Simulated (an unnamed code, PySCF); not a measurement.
# C2H7GaS: results and run times by method

C2H7GaS (SMILES [CH3][Ga]([CH3])[SH]) has 11 atoms, and is taken here as neutral and with spin multiplicity 1. A run at the CCSD(T)/def2-TZVPP level (250 basis functions) needed 1.7 min in the unnamed code, on 4 threads of an Intel Xeon Platinum 8488C (Sapphire Rapids). Every run below took under five minutes.

Neighbour distances: Ga–S 2.22 Å, Ga–C 1.96 Å, S–H 1.34 Å, C–H 1.09 Å. Single points, run with the unnamed code. Each one ran with 4 threads of an Intel Xeon Platinum 8488C (Sapphire Rapids).

| Method | Basis | Energy (hartree) | Correlation energy (hartree) | HOMO–LUMO gap (eV) | Dipole (D) | Wall time | Notes |
| --- | --- | --- | --- | --- | --- | --- | --- |
| BLYP-D4 | def2-TZVPP (250 functions) | −2403.59464 | – | 4.66 | – | 2.1 s |  |
| revPBE-D4 | def2-TZVPP (250 functions) | −2403.34912 | – | 4.82 | – | 2.4 s |  |
| B97M-V | def2-TZVPP (250 functions) | −2403.09656 | – | 5.20 | – | 7.0 s |  |
| r²SCAN-D4 | def2-TZVPP (250 functions) | −2403.47912 | – | 5.29 | 1.94 | 4.1 s | also forces |
| HSE06-D4 | def2-TZVPP (250 functions) | −2403.06550 | – | 5.96 | – | 4.0 s |  |
| PBE0-D4 | def2-TZVPP (250 functions) | −2403.07924 | – | 6.72 | – | 3.6 s |  |
| ωB97X-V | def2-TZVPP (250 functions) | −2403.30511 | – | 10.99 | – | 7.5 s |  |
| PBE-QIDH | def2-TZVPP (250 functions) | −2402.64148 | – | – | – | 6.5 s | 16 frozen orbitals |
| MP2 | def2-QZVPP (483 functions) | −2401.79474 | −1.05557 | – | – | 18 s | 16 frozen orbitals |
| RPA@PBE | def2-TZVPP (250 functions) | −2401.90099 | −1.27669 | – | – | 3.8 s | 16 frozen orbitals |
| CCSD(T) | def2-TZVPP (250 functions) | −2401.52846 | −0.84431 | – | – | 1.7 min | 16 frozen orbitals |

On like hardware and at like settings, PBE-QIDH/def2-TZVPP took about 3.1 times as long as BLYP-D4/def2-TZVPP, RPA@PBE/def2-TZVPP about 1.8 times and CCSD(T)/def2-TZVPP about 49 times. No ratio to BLYP-D4/def2-TZVPP is drawn for r²SCAN-D4/def2-TZVPP or MP2/def2-QZVPP, since the runs differ in settings.

Neighbour distances: Ga–S 2.22 Å, Ga–C 1.96 Å, S–H 1.34 Å, C–H 1.09 Å. Single points, computed with PySCF 2.14.0. Settings: def2-TZVPP (250 functions); density fitting. Each run used 4 threads of an Intel Xeon Platinum 8259CL (Cascade Lake).

| Method | Energy (hartree) | HOMO–LUMO gap (eV) | Dipole (D) | Notes |
| --- | --- | --- | --- | --- |
| PBE-D4 | −2402.98993 | 4.75 | 1.85 |  |
| r²SCAN-D4 | −2403.47917 | 5.29 | 1.94 |  |
| PBE0-D4 | −2403.07933 | 6.72 | 1.96 |  |
| PBE-QIDH | −2402.58179 | – | – | 21 frozen orbitals |

The CCSD(T)/def2-TZVPP run was launched with `dft run in.yaml --threads 4 --pin off --events-out ev --progress --plain --max-ram 10444MiB`.

Each time is the wall time of a single run on a host shared with other jobs, which makes it rough. The times of the unnamed code are those of a development build of December 2026. Unless noted, its times include a search for a lower state from other starts. Results belong to these settings; their convergence is not shown here.
